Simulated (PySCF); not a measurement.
# Timings for C5H8O3Si: LDA, PBE0 and more

C5H8O3Si (SMILES C#C[SiH](OC)OC(C)=O) has 17 atoms, and is taken here as neutral and with spin multiplicity 1. A TDDFT calculation at the PBE0/def2-SVPD level (257 basis functions) needed 56 s in PySCF, on 1 thread of an Arm Neoverse V1.

Neighbour distances include: Si–O 1.62 to 1.65 Å, Si–C 1.85 Å, C–O 1.20 to 1.39 Å, C–C 1.20 to 1.50 Å. TDDFT calculations with polarisability, computed with PySCF 2.14.0 (with in-house routines). Settings: def2-SVPD (257 functions); density fitting. Hardware for each run: 1 thread of an Arm Neoverse V1.
- LDA (3 singlets; Tamm–Dancoff): 45 s; lowest singlet excitation 5.08 eV, HOMO–LUMO gap 4.96 eV
- LC-ωPBE (6 singlets and 5 triplets; continuum solvent, chloroform): 61 s; lowest singlet excitation 5.99 eV, HOMO–LUMO gap 12.89 eV
- PBE0 (6 singlets and 2 triplets): 56 s; lowest singlet excitation 5.83 eV, HOMO–LUMO gap 7.65 eV

No ratio to LDA is drawn for LC-ωPBE or PBE0, since the runs differ in settings.

Each time is the wall time of a single run on a host shared with other jobs, which makes it rough. Results belong to these settings; their convergence is not shown here.
